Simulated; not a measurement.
# MoHOClF4: results and run times by method

MoHOClF4 has 8 atoms, and is taken here with a charge of −1 and with spin multiplicity 2. A run at the PBE0/def2-SVPD level (184 basis functions) finished in 22 s, on 2 threads of an Arm Neoverse V1. Every run below took under a minute.

Neighbour distances: Mo–Cl 2.30 Å, Mo–F 1.83 Å, Mo–O 1.80 Å, O–H 0.97 Å. Single point, run with an electronic-structure code. Settings: def2-SVPD (184 functions); unrestricted; no search from other starts; core potential. PBE0 took 22 s on 2 threads of an Arm Neoverse V1. Result: energy −1002.81565 hartree.

Another geometry was used too. Neighbour distances: Mo–Cl 2.25 Å, Mo–F 1.83 to 1.86 Å, Mo–O 1.83 Å, O–H 0.96 Å. Single point, run with an electronic-structure code. Settings: def2-SVPD (184 functions); unrestricted; no search from other starts; core potential. PBE took 6.0 s on 4 threads of an Intel Xeon Platinum 8488C (Sapphire Rapids). Result: energy −1002.85030 hartree.

The PBE0 run was launched with `dft run input.yaml --threads 2 --pin off --max-ram 5220MiB --events-out events.jsonl --progress --plain --runs-dir runs`.

Each time is the wall time of a single run on a shared host, where other jobs can slow it. The times of the program are those of a development build of December 2026. Results belong to these settings; their convergence is not shown here.
